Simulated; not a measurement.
# CH6SeSi: results and run times by method

CH6SeSi has 9 atoms, and is taken here with a charge of +1 and with spin multiplicity 2. A run at the CCSD(T)/def2-SVP level (94 basis functions) needed 1.7 min, on 1 thread of an Arm Neoverse V2.

Neighbour distances: Si–Se 2.27 Å, C–Se 1.96 Å, Si–H 1.48 to 1.49 Å, C–H 1.09 Å. Single points, run with an electronic-structure code. Settings: def2-SVP (94 functions); unrestricted. Each run used 1 thread of an Arm Neoverse V2.

| Method | Energy (hartree) | Correlation energy (hartree) | Wall time | Notes |
| --- | --- | --- | --- | --- |
| PBE | −2731.46036 | – | 14 s |  |
| revPBE | −2731.76886 | – | 13 s |  |
| r²SCAN | −2731.97589 | – | 32 s |  |
| HF | −2729.44455 | – | 4.8 s |  |
| B3LYP | −2732.09431 | – | 17 s |  |
| PBE0 | −2731.57660 | – | 17 s |  |
| ωB97M-V | −2731.83666 | – | 2.2 min |  |
| B2PLYP | −2731.46009 | – | 23 s | 15 frozen orbitals |
| MP2 | −2729.90174 | −0.45719 | 5.4 s | 15 frozen orbitals |
| RPA@PBE | −2730.19035 | −0.79074 | 35 s | 15 frozen orbitals |
| CCSD(T) | −2729.96062 | −0.51606 | 1.7 min | 15 frozen orbitals |

No ratio to PBE is drawn for the higher levels, because of different settings or searches for a lower state. MP2 gives 89 % of the correlation energy of CCSD(T).

The CCSD(T) run was launched with `dft run molecule.yaml --threads 1 --pin off --max-ram 2610MiB --events-out events.jsonl --progress --plain --runs-dir runs`.

Times are wall-clock times, each measured once on a shared host, where other jobs can slow it. The times of the program are those of a development build of December 2026. Unless noted, its times include a search for a lower state from other starts. The results hold for the settings shown, and need not be converged.
